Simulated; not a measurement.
What PBE and CCSD(T) cost for Zn2Cl6

Zn2Cl6 has 8 atoms, and is taken here as neutral and with spin multiplicity 1. A run at the CCSD(T)/def2-SVP level (170 basis functions) needed 52 s, on 4 threads of an Arm Neoverse V1, building on an earlier run.

Neighbour distances: Zn–Cl 2.11 to 2.50 Å, Cl–Cl 2.14 Å. Single points, computed with an electronic-structure code. Settings: no search from other starts; started from an earlier run. Each one ran with 4 threads of an Arm Neoverse V1.

Method     Basis                      Energy (hartree)  Correlation energy (hartree)  HOMO–LUMO gap (eV)  Dipole (D)  Wall time  Notes
BLYP-D4    def2-TZVP (318 functions)  −6320.47796       –                             2.31                –           6.0 s
PBE-D4     def2-TZVP (318 functions)  −6318.65699       –                             2.32                0.90        7.5 s      also forces
r²SCAN-D4  def2-TZVP (318 functions)  −6320.10520       –                             2.60                –           13 s
HF         def2-TZVP (318 functions)  −6312.90216       –                             11.38               –           19 s
PBE0-D4    def2-TZVP (318 functions)  −6318.90880       –                             4.45                –           19 s
PBE-QIDH   def2-TZVP (318 functions)  −6317.84041       –                             –                   –           24 s       48 frozen orbitals
MP2        def2-TZVP (318 functions)  −6314.85691       −1.95471                      –                   –           16 s       48 frozen orbitals
CCSD(T)    def2-SVP (170 functions)   −6312.92893       −1.45604                      –                   –           52 s       48 frozen orbitals

No ratio to PBE-D4/def2-TZVP is drawn for the higher levels, since the runs differ in settings.

The CCSD(T)/def2-SVP run was launched with:
    dft run in.yaml --threads 4 --pin off --events-out ev --progress --plain --max-ram 8704MiB

Times are wall-clock times, each measured once on a host shared with other jobs, which makes it rough. The program was a development build of December 2026, and later builds may differ in speed. The results hold for the settings shown, and need not be converged.
